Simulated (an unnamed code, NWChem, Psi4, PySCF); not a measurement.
The cost of calculations on CHCl2F

CHCl2F (SMILES FC(Cl)Cl) has 5 atoms, and is taken here as neutral and with spin multiplicity 1. A run at the CCSD(T)/def2-SVPD level (105 basis functions) finished in 27 s in the unnamed code, on 1 thread of an Arm Neoverse V2.

Neighbour distances: C–Cl 1.76 Å, C–F 1.34 Å, C–H 1.09 Å. Single points, run with the unnamed code. Settings: def2-SVPD (105 functions). Hardware for each run: 1 thread of an Arm Neoverse V2.

Method   Energy (hartree)  Correlation energy (hartree)  HOMO–LUMO gap (eV)  Wall time  Notes
PBE      −1058.05173       –                             6.27                5.7 s
revPBE   −1058.35476       –                             6.29                5.7 s
r²SCAN   −1058.44233       –                             6.90                11 s
HF       −1056.48745       –                             15.14               2.8 s
HSE06    −1058.10325       –                             7.97                7.8 s
PBE0     −1058.12454       –                             8.76                7.5 s
ωB97M-V  −1058.48661       –                             12.85               56 s
B2PLYP   −1058.16603       –                             –                   11 s       12 frozen orbitals
MP2      −1057.11675       −0.62930                      –                   3.9 s      12 frozen orbitals
RPA@PBE  −1057.42249       −0.97414                      –                   10 s       12 frozen orbitals
CCSD(T)  −1057.16743       −0.67998                      –                   27 s       12 frozen orbitals

At the same numerical settings on the same kind of machine, B2PLYP took about 1.9 times as long as revPBE, MP2 about 0.68 times and RPA@PBE about 1.8 times. A ratio under one can come from fewer iterations or a quieter host. No ratio to revPBE is drawn for r²SCAN, ωB97M-V or CCSD(T), because of different settings or possibly different loads on the hosts. MP2 gives 93 % of the correlation energy of CCSD(T).

Another geometry was used too. Neighbour distances: C–Cl 1.76 Å, C–F 1.61 Å, C–H 1.09 Å. The geometry need not be a minimum. Single points, computed with PySCF 2.14.0. Settings: STO-3G (29 functions). Hardware for each run: 1 thread of an Arm Neoverse V2.

Method   Energy (hartree)  Correlation energy (hartree)  HOMO–LUMO gap (eV)  Dipole (D)  Notes
PBE      −1046.41421       –                             5.50                1.49
r²SCAN   −1046.90585       –                             6.33                1.51
B3LYP    −1046.93829       –                             8.62                1.49
B2PLYP   −1046.45869       –                             –                   –           12 frozen orbitals
MP2      −1045.22362       −0.10128                      –                   –           12 frozen orbitals
CISD     −1045.24755       −0.12521                      –                   –           12 frozen orbitals
CCSD(T)  −1045.25653       −0.13419                      –                   –           12 frozen orbitals
CCSDT    −1045.25732       −0.13498                      –                   –           12 frozen orbitals

CCSDT lies 0.79 millihartree below CCSD(T).

Neighbour distances: C–Cl 1.76 Å, C–F 1.34 Å, C–H 1.09 Å. Single points, run with Psi4 1.11. Settings: def2-SVPD (105 functions).

Method      Energy (hartree)  Correlation energy (hartree)  HOMO–LUMO gap (eV)  Dipole (D)  Hardware                                             Notes
PBE         −1058.05173       –                             6.27                1.20        1 thread, Intel Xeon Platinum 8259CL (Cascade Lake)
r²SCAN      −1058.44218       –                             6.90                1.25        1 thread, Intel Xeon Platinum 8259CL (Cascade Lake)  also forces
HF          −1056.48745       –                             15.14               1.44        1 thread, Intel Xeon Platinum 8259CL (Cascade Lake)
HSE06       −1058.17319       –                             7.97                1.27        1 thread, AMD EPYC 9R45 (Zen 5)                      also forces
DSD-PBEP86  −1057.65358       –                             –                   –           1 thread, Intel Xeon Platinum 8259CL (Cascade Lake)  12 frozen orbitals; density fitting for correlation
MP2         −1057.11675       −0.62930                      –                   –           1 thread, Intel Xeon Platinum 8259CL (Cascade Lake)  12 frozen orbitals
MP3         −1057.14246       −0.65502                      –                   –           1 thread, Intel Xeon Platinum 8259CL (Cascade Lake)  12 frozen orbitals
CCSD        −1057.14769       −0.66025                      –                   –           1 thread, Intel Xeon Platinum 8259CL (Cascade Lake)  12 frozen orbitals

No ratio to PBE is drawn for the higher levels, since the runs differ in hardware or settings. MP2 gives 95 % of the correlation energy of CCSD.

The geometry is the same as just above. Single points, computed with NWChem 7.3.0. Settings: def2-SVPD (105 functions).

Method   Energy (hartree)  Correlation energy (hartree)  HOMO–LUMO gap (eV)  Dipole (D)  Hardware                                               Notes
PBE      −1058.05173       –                             –                   1.20        1 thread, Intel Xeon Platinum 8488C (Sapphire Rapids)  also forces
r²SCAN   −1058.44232       –                             6.90                1.25        1 thread, Intel Xeon Platinum 8488C (Sapphire Rapids)  also forces
HF       −1056.48745       –                             15.14               1.44        1 thread, AMD EPYC 7B13 (Zen 3)                        also forces
B3LYP    −1058.59185       –                             –                   –           1 thread, Intel Xeon Platinum 8488C (Sapphire Rapids)  also forces
B2PLYP   −1058.16603       –                             –                   –           1 thread, Intel Xeon Platinum 8488C (Sapphire Rapids)  12 frozen orbitals
MP2      −1057.11675       −0.62930                      –                   –           1 thread, AMD EPYC 7B13 (Zen 3)                        12 frozen orbitals; also forces
CCSD(T)  −1057.16743       −0.67998                      –                   –           1 thread, Intel Xeon Platinum 8488C (Sapphire Rapids)  12 frozen orbitals

At the same numerical settings on the same kind of machine, r²SCAN took about as long as PBE. No ratio to PBE is drawn for the other higher levels, because of different hardware or settings or possibly different loads on the hosts. MP2 gives 93 % of the correlation energy of CCSD(T).

The CCSD(T)/def2-SVPD (unnamed code) run was launched with:
    dft run molecule.yaml --threads 1 --pin off --max-ram 3480MiB --events-out events.jsonl --progress --plain --runs-dir runs

Each time is the wall time of a single run on a shared host, where other jobs can slow it. The unnamed code was a development build of December 2026, and later builds may differ in speed. Unless noted, its times include a search for a lower state from other starts. Results belong to these settings; their convergence is not shown here.
